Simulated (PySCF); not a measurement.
# What r²SCAN and ωB97X-D cost for C6H11FO

C6H11FO (SMILES CC1CCC(F)CO1) has 19 atoms, and is taken here as neutral and with spin multiplicity 1. An NMR calculation at the ωB97X-D/pcSseg-1 level (191 basis functions) finished in 37 s in PySCF, on 1 thread of an Arm Neoverse V1.

Neighbour distances: C–F 1.38 Å, C–O 1.41 to 1.42 Å, C–C 1.52 to 1.54 Å, C–H 1.09 to 1.10 Å. NMR calculation with field gradients, run with PySCF 2.14.0 (with in-house routines). Settings: pcSseg-1 (191 functions); density fitting; continuum solvent, benzene. ωB97X-D took 37 s on 1 thread of an Arm Neoverse V1. Result: mean C shielding 136.3 ppm, mean H shielding 29.31 ppm, HOMO–LUMO gap 12.51 eV.

Another geometry was used too. Neighbour distances: C–F 1.38 Å, C–O 1.41 to 1.42 Å, C–C 1.52 to 1.53 Å, C–H 1.09 to 1.11 Å. Single point, run with PySCF 2.14.0 (with in-house routines). Settings: pcseg-1 (167 functions); density fitting; continuum solvent, dichloromethane. r²SCAN took 18 s on 1 thread of an Arm Neoverse V1. Result: energy −410.01658 hartree, HOMO–LUMO gap 7.37 eV, dipole 3.13 D.

Times are wall-clock times, each measured once on a shared host, where other jobs can slow it. Results belong to these settings; their convergence is not shown here.
